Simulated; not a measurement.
What PBE and CCSD(T) cost for Mg2S2

Mg2S2 has 4 atoms, and is taken here with a charge of +1 and with spin multiplicity 2. A run at the CCSD(T)/def2-TZVPP level (148 basis functions) finished in 70 s, on 4 threads of an Arm Neoverse V2, building on an earlier run. Every run below took under five minutes.

Neighbour distances: S–S 2.05 Å, Mg–S 2.34 Å. Single points, computed with an electronic-structure code. Settings: unrestricted; no search from other starts; started from an earlier run. Each run used 4 threads of an Arm Neoverse V2.

Method      Basis                       Energy (hartree)  Correlation energy (hartree)  Wall time  Notes
PBE-D4      def2-TZVP (138 functions)   −1195.77889       –                             1.6 s      also forces
r²SCAN-D4   def2-TZVP (138 functions)   −1196.24796       –                             4.1 s
PBE0-D4     def2-TZVP (138 functions)   −1195.86615       –                             2.6 s
r²SCAN0-D4  def2-TZVP (138 functions)   −1196.22056       –                             4.8 s
ωB97M-V     def2-TZVP (138 functions)   −1196.27471       –                             22 s
CCSD(T)     def2-TZVPP (148 functions)  −1194.86622       −0.74204                      70 s       12 frozen orbitals

No ratio to PBE-D4/def2-TZVP is drawn for the higher levels, since the runs differ in settings. ⟨S²⟩ of the unrestricted determinant reaches 1.74, against 0.75 for a pure spin state. The T1 diagnostic reaches 0.050, so coupled cluster is less dependable here than usual.

The CCSD(T)/def2-TZVPP run was launched with:
    dft run in.yaml --threads 4 --pin off --events-out ev --progress --plain --max-ram 3916MiB

Times are wall-clock times, each measured once on a host shared with other jobs, which makes it rough. The program was a development build of December 2026, and later builds may differ in speed. Results belong to these settings; their convergence is not shown here.
